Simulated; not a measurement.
# CH3NO4Zr: results and run times by method

CH3NO4Zr has 10 atoms, and is taken here as neutral and with spin multiplicity 3, which need not be its ground state. A run at the r²SCAN-D4/def2-SVP level (130 basis functions) finished in 3.9 s, on 2 threads of an Intel Xeon 6975P-C (Granite Rapids). Every run below took under ten seconds.

Neighbour distances include: Zr–O 1.89 to 1.98 Å, Zr–N 2.13 Å, Zr–C 2.26 Å, C–O 1.19 Å. Single points, computed with an electronic-structure code. Settings: unrestricted. Each one ran with 2 threads of an Intel Xeon 6975P-C (Granite Rapids).

| Method | Basis | Energy (hartree) | Wall time | Notes |
| --- | --- | --- | --- | --- |
| r²SCAN-D4 | def2-SVP (130 functions) | −442.21020 | 3.9 s | no search from other starts; core potential |
| HF | STO-3G (60 functions) | −3891.60189 | 1.9 s |  |

No ratio is drawn from the two times, since the runs differ in settings. ⟨S²⟩ of the unrestricted determinant reaches 2.16, against 2.00 for a pure spin state.

The r²SCAN-D4/def2-SVP run was launched with `dft run input.yaml --threads 2 --pin off --max-ram 6090MiB --events-out events.jsonl --progress --plain --runs-dir runs`.

Times are wall-clock times, each measured once on a shared host, where other jobs can slow it. The program was a development build of December 2026, and later builds may differ in speed. Unless noted, its times include a search for a lower state from other starts. The results hold for the settings shown, and need not be converged.
